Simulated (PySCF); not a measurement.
# C7H19BGaN: results and run times by method

C7H19BGaN (SMILES CB(C)C1C[CH2][GaH2-][N+]1(C)C) has 29 atoms, and is taken here as neutral and with spin multiplicity 1. An NMR calculation at the PBE0/pcSseg-1 level (289 basis functions) took 3.4 min in PySCF, on 1 thread of an Arm Neoverse N1. Every run below took under five minutes.

Neighbour distances include: Ga–N 2.17 Å, Ga–C 2.01 Å, C–N 1.46 to 1.49 Å, C–C 1.53 to 1.55 Å. NMR calculations, run with PySCF 2.14.0 (with in-house routines). Settings: pcSseg-1 (289 functions); density fitting. Each one ran with 1 thread of an Arm Neoverse N1.

| Method | Mean C shielding (ppm) | Mean H shielding (ppm) | HOMO–LUMO gap (eV) | Wall time | Notes |
| --- | --- | --- | --- | --- | --- |
| PBE | 142.9 | 29.14 | 3.90 | 3.7 min |  |
| PBE0 | 149.4 | 29.34 | 6.11 | 3.4 min | also field gradients |

No cost ratio is given, since the runs differ in settings.

Each time is the wall time of a single run on a host shared with other jobs, which makes it rough. Results belong to these settings; their convergence is not shown here.
